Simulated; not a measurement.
# SiO2 at 2 levels of theory: results, times and hardware

The system is a crystal of composition SiO2. A run at the r²SCAN level (12 atoms, 4×4×6 k mesh) finished in 4.5 min, on 1 thread of an Arm Neoverse V1. Every run below took under five minutes.

Cell: 12 atoms, space group P4_122, edges of 6.094, 6.094 and 4.769 Å, angles of 90°, 14.76 Å³ per atom. Single points with forces, stress, bands on a path, DOS, populations and fields on a grid, run with an electronic-structure code. Settings: a 4×4×6 k mesh; no spin polarisation. Hardware for each run: 1 thread of an Arm Neoverse V1.

| Method | Basis | Gap (eV) | Pressure (GPa) | Largest force (eV/Å) | Wall time |
| --- | --- | --- | --- | --- | --- |
| PBE | PAW, 420 eV | 5.53 | 0.0 | 0.006 | 3.0 min |
| r²SCAN | PAW, 500 eV | 6.16 | −4.6 | 0.359 | 4.5 min |

No cost ratio is given, since the runs differ in settings.

The r²SCAN run was launched with `dft run input.yaml --threads 1 --pin off --max-ram 2560MiB --backend cpu --events-out ev --progress --plain --runs-dir out`.

Each time is the wall time of a single run on a shared host, where other jobs can slow it. The times of the program are those of a development build of December 2026. Gaps are read on the k mesh, which can miss the band edges. Results belong to these settings; their convergence is not shown here.
